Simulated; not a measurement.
# What PBE and CCSD(T) cost for C3H8Cl3NSi

C3H8Cl3NSi has 16 atoms, and is taken here with a charge of +1 and with spin multiplicity 2. A run at the CCSD(T)/def2-TZVPP level (404 basis functions) needed 98 s, on one NVIDIA H100 GPU and 4 threads of an AMD EPYC 7R13 (Zen 3). Every run below took under five minutes.

Neighbour distances include: Si–Cl 2.03 to 2.04 Å, Si–N 1.67 Å, C–N 1.46 Å, C–C 1.52 Å. Single points, run with an electronic-structure code. Settings: unrestricted. Each one ran with one NVIDIA H100 GPU and 4 threads of an AMD EPYC 7R13 (Zen 3).

| Method | Basis | Energy (hartree) | Correlation energy (hartree) | Wall time | Notes |
| --- | --- | --- | --- | --- | --- |
| PBE-D4 | def2-TZVPP (404 functions) | −1843.04096 | – | 6.0 s |  |
| r²SCAN-D4 | def2-TZVPP (404 functions) | −1843.75694 | – | 6.0 s |  |
| B3LYP-D4 | def2-TZVPP (404 functions) | −1844.05456 | – | 6.5 s |  |
| PBE0-D4 | def2-TZVPP (404 functions) | −1843.19541 | – | 4.0 s |  |
| ωB97M-V | def2-TZVPP (404 functions) | −1843.79019 | – | 4.7 s |  |
| B2PLYP | def2-TZVPP (404 functions) | −1843.29235 | – | 3.9 s | 24 frozen orbitals |
| MP2 | def2-QZVPP (748 functions) | −1841.69079 | −1.47811 | 11 s | 24 frozen orbitals |
| CCSD(T) | def2-TZVPP (404 functions) | −1841.67924 | −1.52223 | 98 s | 24 frozen orbitals |

No ratio to PBE-D4/def2-TZVPP is drawn for the higher levels, because of different settings or searches for a lower state.

The CCSD(T)/def2-TZVPP run was launched with `dft run in.yaml --threads 4 --pin off --events-out ev --progress --plain --max-ram 41984MiB --backend cuda --devices 0, --max-vram 37GiB`.

Each time is the wall time of a single run on a host shared with other jobs, which makes it rough. Other jobs may have used the GPU too. The program was a development build of December 2026, and later builds may differ in speed. Unless noted, its times include a search for a lower state from other starts. The results hold for the settings shown, and need not be converged.
